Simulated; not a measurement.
# Timings for SiHO2: PBE, RPA@PBE and more

SiHO2 has 4 atoms, and is taken here with a charge of +1 and with spin multiplicity 5, which need not be its ground state. A run at the RPA@PBE/cc-pVTZ level (108 basis functions) needed 4.9 s, on one NVIDIA H100 GPU and 2 threads of an AMD EPYC 7R13 (Zen 3).

Neighbour distances: Si–O 1.67 Å, Si–H 1.52 Å. Single points, run with an electronic-structure code. Settings: unrestricted.

| Method | Basis | Energy (hartree) | Correlation energy (hartree) | Wall time | Hardware | Notes |
| --- | --- | --- | --- | --- | --- | --- |
| PBE | cc-pVTZ (108 functions) | −439.73206 | – | 3.0 s | 1 × NVIDIA H100 + 2 threads, AMD EPYC 7R13 (Zen 3) |  |
| r²SCAN | cc-pVTZ (108 functions) | −439.93957 | – | 4.8 s | 1 × NVIDIA H100 + 2 threads, AMD EPYC 7R13 (Zen 3) |  |
| HF | cc-pVTZ (108 functions) | −438.83417 | – | 11 s | 1 thread, AMD EPYC 7R13 (Zen 3) |  |
| B3LYP | cc-pVTZ (108 functions) | −440.04237 | – | 3.0 s | 1 × NVIDIA H100 + 2 threads, AMD EPYC 7R13 (Zen 3) |  |
| PBE0 | cc-pVTZ (108 functions) | −439.73971 | – | 4.1 s | 1 × NVIDIA H100 + 2 threads, AMD EPYC 7R13 (Zen 3) |  |
| ωB97M-V | cc-pVTZ (108 functions) | −439.94733 | – | 7.0 s | 1 × NVIDIA H100 + 2 threads, AMD EPYC 7R13 (Zen 3) |  |
| B2PLYP | cc-pVTZ (108 functions) | −439.79891 | – | 9.5 s | 1 × NVIDIA H100 + 2 threads, AMD EPYC 7R13 (Zen 3) | 7 frozen orbitals |
| MP2 | cc-pVDZ (51 functions) | −439.06608 | −0.31010 | 3.3 s | 1 thread, Arm Neoverse V1 | 7 frozen orbitals; density fitting |
| RPA@PBE | cc-pVTZ (108 functions) | −439.58182 | −0.87316 | 4.9 s | 1 × NVIDIA H100 + 2 threads, AMD EPYC 7R13 (Zen 3) | 7 frozen orbitals |

No ratio to PBE/cc-pVTZ is drawn for the higher levels, because of different hardware or settings or searches for a lower state.

The RPA@PBE/cc-pVTZ run was launched with `dft run in.yaml --threads 2 --pin off --events-out ev --progress --plain --max-ram 24576MiB --backend cuda --devices 0, --max-vram 18GiB`.

Times are wall-clock times, each measured once on a shared host, where other jobs can slow it. Other jobs may have used the GPU too. The program was a development build of December 2026, and later builds may differ in speed. Unless noted, its times include a search for a lower state from other starts. The results hold for the settings shown, and need not be converged.
